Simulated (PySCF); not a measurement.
# How long does PBE0 take for C5H10P2Se?

C5H10P2Se (SMILES CC1=CCP(P)(=[Se])C1) has 18 atoms, and is taken here as neutral and with spin multiplicity 1. An NMR calculation at the PBE0/pcSseg-1 level (224 basis functions) took 82 s in PySCF, on 1 thread of an Arm Neoverse N1. Every run below took under five minutes.

Neighbour distances include: P–Se 2.09 Å, P–P 2.23 Å, C–P 1.85 Å, C–C 1.34 to 1.51 Å. TDDFT calculation with polarisability, run with PySCF 2.14.0 (with in-house routines). Settings: def2-SVPD (269 functions); density fitting; continuum solvent, acetonitrile. CAM-B3LYP (6 singlets) took 2.4 min on 1 thread of an Arm Neoverse N1. Result: lowest singlet excitation 4.76 eV, HOMO–LUMO gap 7.84 eV.

The geometry is the same as above. NMR calculation, computed with PySCF 2.14.0 (with in-house routines). Settings: pcSseg-1 (224 functions); density fitting; continuum solvent, benzene. PBE0 took 82 s on 1 thread of an Arm Neoverse N1. Result: mean C shielding 105.3 ppm, mean H shielding 28.40 ppm, HOMO–LUMO gap 5.51 eV.

Each time is the wall time of a single run on a shared host, where other jobs can slow it. The results hold for the settings shown, and need not be converged.
